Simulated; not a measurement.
# How long does MP2 take for CAlBCl?

CAlBCl (SMILES Cl[b-]1[c][Al+]1) has 4 atoms, and is taken here as neutral and with spin multiplicity 2. A run at the MP2/def2-TZVPP level (146 basis functions) needed 21 s, on 1 thread of an Arm Neoverse V1. Every run below took under a minute.

Neighbour distances: B–Cl 1.71 Å, Al–C 1.81 Å, Al–B 2.43 Å, B–C 1.40 Å. Single points, computed with an electronic-structure code. Settings: unrestricted. Hardware for each run: 1 thread of an Arm Neoverse V1.

| Method | Basis | Energy (hartree) | Correlation energy (hartree) | Dipole (D) | Wall time | Notes |
| --- | --- | --- | --- | --- | --- | --- |
| PBE0 | def2-TZVPD (163 functions) | −765.19845 | – | 3.06 | 14 s | also forces |
| MP2 | def2-TZVPP (146 functions) | −764.40331 | −0.47220 | – | 21 s | 12 frozen orbitals |
| CCSD(T) | def2-SVP (64 functions) | −764.04148 | −0.42390 | – | 6.9 s | 12 frozen orbitals |

No ratio to PBE0/def2-TZVPD is drawn for MP2/def2-TZVPP or CCSD(T)/def2-SVP, since the runs differ in settings.

The MP2/def2-TZVPP run was launched with `dft run input.yaml --threads 1 --pin off --max-ram 2610MiB --events-out events.jsonl --progress --plain --runs-dir runs`.

Times are wall-clock times, each measured once on a shared host, where other jobs can slow it. The program was a development build of December 2026, and later builds may differ in speed. Unless noted, its times include a search for a lower state from other starts. The results hold for the settings shown, and need not be converged.
